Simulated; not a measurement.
# The cost of calculations on C2LiNaO

C2LiNaO has 5 atoms, and is taken here as neutral and with spin multiplicity 1. A run at the r²SCAN-D4/def2-SVP level (66 basis functions) finished in 2.4 s, on 1 thread of an Arm Neoverse V1. Every run below took under ten seconds.

Neighbour distances include: Na–O 2.06 Å, Na–C 2.24 Å, C–O 1.58 Å, Na–Li 3.67 Å. Single points, computed with an electronic-structure code. Hardware for each run: 1 thread of an Arm Neoverse V1.
- r²SCAN-D4 (def2-SVP, 66 functions; no search from other starts): 2.4 s; energy −320.82135 hartree
- HF (STO-3G, 29 functions): 0.16 s; energy −315.72481 hartree

No ratio is drawn from the two times, since the runs differ in settings.

The r²SCAN-D4/def2-SVP run was launched with `dft run input.yaml --threads 1 --pin off --max-ram 2610MiB --events-out events.jsonl --progress --plain --runs-dir runs`.

Times are wall-clock times, each measured once on a host shared with other jobs, which makes it rough. The times of the program are those of a development build of December 2026. Unless noted, its times include a search for a lower state from other starts. Results belong to these settings; their convergence is not shown here.
